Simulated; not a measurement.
# SiN2H7: results and run times by method

SiN2H7 (SMILES N[NH2+][SiH3]) has 10 atoms, and is taken here with a charge of +1 and with spin multiplicity 1. A run at the CCSD(T)/def2-TZVP level (141 basis functions) finished in 46 s, on 1 thread of an AMD EPYC (Zen 3). Every run below took under a minute.

Neighbour distances: Si–N 1.95 Å, N–N 1.43 Å, Si–H 1.45 to 1.46 Å, N–H 1.02 to 1.03 Å. Single points, run with an electronic-structure code. Hardware for each run: 1 thread of an AMD EPYC (Zen 3).
- r²SCAN-D4 (def2-SVP, 81 functions; no search from other starts): 3.9 s; energy −402.64905 hartree, HOMO–LUMO gap 5.91 eV
- HF (STO-3G, 26 functions): 0.39 s; energy −396.98394 hartree

No cost ratio is given, since the runs differ in settings.

Another geometry was used too. Neighbour distances: Si–N 1.92 Å, N–N 1.44 Å, Si–H 1.47 to 1.48 Å, N–H 1.02 to 1.04 Å. Single point, run with an electronic-structure code. Settings: def2-TZVP (141 functions). CCSD(T) (7 frozen orbitals) took 46 s on 1 thread of an AMD EPYC (Zen 3). Result: energy −402.29951 hartree, correlation energy −0.59471 hartree.

The CCSD(T)/def2-TZVP run was launched with `dft run input.yaml --threads 1 --pin off --max-ram 2610MiB --events-out events.jsonl --progress --plain --runs-dir runs`.

Each time is the wall time of a single run on a host shared with other jobs, which makes it rough. The program was a development build of December 2026, and later builds may differ in speed. Unless noted, its times include a search for a lower state from other starts. Results belong to these settings; their convergence is not shown here.
